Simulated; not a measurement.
# How long does r²SCAN take for CH7NO3Ti?

CH7NO3Ti has 13 atoms, and is taken here as neutral and with spin multiplicity 1. A run at the r²SCAN-D4/def2-SVP level (136 basis functions) finished in 4.8 s, on 2 threads of an Arm Neoverse V1. Every run below took under ten seconds.

Neighbour distances include: Ti–O 1.71 to 2.53 Å, Ti–N 2.87 Å, Ti–C 2.07 Å, C–N 1.26 Å. Single points, computed with an electronic-structure code. Each run used 2 threads of an Arm Neoverse V1.

| Method | Basis | Energy (hartree) | HOMO–LUMO gap (eV) | Wall time | Notes |
| --- | --- | --- | --- | --- | --- |
| r²SCAN-D4 | def2-SVP (136 functions) | −1171.72490 | 2.75 | 4.8 s | no search from other starts |
| HF | STO-3G (50 functions) | −1156.64372 | – | 0.96 s |  |

No ratio is drawn from the two times, since the runs differ in settings.

The r²SCAN-D4/def2-SVP run was launched with `dft run input.yaml --threads 2 --pin off --max-ram 6090MiB --events-out events.jsonl --progress --plain --runs-dir runs`.

Each time is the wall time of a single run on a shared host, where other jobs can slow it. The times of the program are those of a development build of December 2026. Unless noted, its times include a search for a lower state from other starts. Results belong to these settings; their convergence is not shown here.
